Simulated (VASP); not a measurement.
# The cost of calculations on Ga4Ge

The system is a crystal of composition Ga4Ge. A run at the r²SCAN level (5 atoms, 4×4×4 k mesh) finished in 91 s in VASP, with 1 MPI rank on an AMD EPYC 9R45 (Zen 5). Every run below took under five minutes.

Cell: 5 atoms, space group I-43m, edges of 5.373 Å, angles of 109.5°, 23.88 Å³ per atom. Single points with forces and stress, computed with VASP 6.6.1. Settings: no spin polarisation.
- PBE (plane waves to 520 eV with PAW (Ga_d, Ge_d); 4×4×4 mesh): 28 s with 1 MPI rank on an AMD EPYC 9R45 (Zen 5); no gap, pressure 42.6 GPa, largest force 14.587 eV/Å
- r²SCAN (plane waves to 520 eV with PAW (Ga_d, Ge_d); 4×4×4 mesh): 91 s with 1 MPI rank on an AMD EPYC 9R45 (Zen 5); no gap, pressure 41.4 GPa, largest force 14.392 eV/Å
- r²SCAN (plane waves to 550 eV with PAW (Ga_d, Ge_d); 6×6×6 mesh; also fields on a grid): 3.5 min with 1 MPI rank on an Intel Xeon Platinum 8488C (Sapphire Rapids); no gap, pressure 42.7 GPa, largest force 14.306 eV/Å

No ratio to PBE is drawn for r²SCAN (4×4×4 mesh) or r²SCAN (6×6×6 mesh), because of different hardware or settings or possibly different loads on the hosts. The forces show that the atoms are well away from equilibrium. The times of r²SCAN (4×4×4 mesh) and r²SCAN (6×6×6 mesh) include a first step with PBE, which took 22 s and 63 s. A busy host probably lengthened the runs of PBE and r²SCAN (4×4×4 mesh).

Each step of the r²SCAN (4×4×4 mesh) run was launched with `mpirun -np 1 vasp_std > vasp.out`.

Each time is the wall time of a single run on a shared host, where other jobs can slow it. Results belong to these settings; their convergence is not shown here.
